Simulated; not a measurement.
# Timings for YHf30O64: PBE and r²SCAN

The system is a supercell of composition YHf30O64 with a charge of −4 per cell. A run at the r²SCAN level (95 atoms, 1×1×1 k mesh) took 5.2 s, on one NVIDIA H100 GPU and 4 threads of an AMD EPYC 7R13 (Zen 3). Every run below took under ten seconds.

Cell: 95 atoms, edges of 10.589, 11.438 and 10.203 Å, angles of 90°, 90° and 62.4°, 11.53 Å³ per atom. Single points with forces, computed with an electronic-structure code. Settings: spin-polarised; total moment held. Hardware for each run: one NVIDIA H100 GPU and 4 threads of an AMD EPYC 7R13 (Zen 3).

| Method | Basis | k mesh | Gap (eV) | Largest force (eV/Å) | Net moment (μB) | Wall time |
| --- | --- | --- | --- | --- | --- | --- |
| PBE | PAW (an earlier set), 420 eV | 1×1×1 shifted | 0.07 | 0.170 | 1.00 | 4.5 s |
| r²SCAN | PAW (an earlier set), 500 eV | 1×1×1 | 0.31 | 0.259 | 1.00 | 5.2 s |

No ratio is drawn from the two times, since the runs differ in settings.

Each time is the wall time of a single run on a host shared with other jobs, which makes it rough. Other jobs may have used the GPU too. The program was a development build of December 2026, and later builds may differ in speed. With spin, its times can include a search for a lower state. Gaps lie between the cell's highest filled and lowest empty level on the k mesh. Results belong to these settings; their convergence is not shown here.
